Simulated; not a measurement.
# What LDA and r²SCAN cost for CuS2

The system is a crystal of composition CuS2. A run at the r²SCAN+U level (6 atoms, 4×4×6 k mesh) took 75 s, on 1 thread of an Intel Xeon Platinum 8488C (Sapphire Rapids), building on an earlier run. Every run below took under five minutes.

Starting cell: 6 atoms, space group Pnnm, edges of 4.774, 5.884 and 3.557 Å, angles of 90°, 16.65 Å³ per atom. Relaxation of cell and atoms, run with an electronic-structure code. Further output: DOS, Bader charges, populations and fields on a grid. Settings: plane waves to 420 eV with fully relativistic PAW; a 4×4×6 k mesh; noncollinear spin; started from an earlier run. LDA+SOC took 3.5 min on 2 threads of an Intel Xeon 6975P-C (Granite Rapids). Result: relaxed volume 15.30 Å³/atom, no gap.

Another cell: 6 atoms, space group Pnnm, edges of 4.456, 5.439 and 3.392 Å, angles of 90°, 13.70 Å³ per atom. Single point with forces, stress, bands on a path, DOS, Bader charges, populations and fields on a grid, run with an electronic-structure code. Settings: plane waves to 500 eV with PAW; a 4×4×6 k mesh; spin-polarised; started from an earlier run. r²SCAN+U (U = 4.52 eV on Cu) took 75 s on 1 thread of an Intel Xeon Platinum 8488C (Sapphire Rapids). Result: no gap, pressure 23.7 GPa, largest force 2.772 eV/Å.

The forces show that the atoms are well away from equilibrium.

The r²SCAN+U run was launched with `dft run input.yaml --threads 1 --pin off --max-ram 2560MiB --backend cpu --events-out ev --progress --plain --runs-dir out`.

Times are wall-clock times, each measured once on a host shared with other jobs, which makes it rough. The program was a development build of December 2026, and later builds may differ in speed. Some runs may not have reached the lowest state. The results hold for the settings shown, and need not be converged.
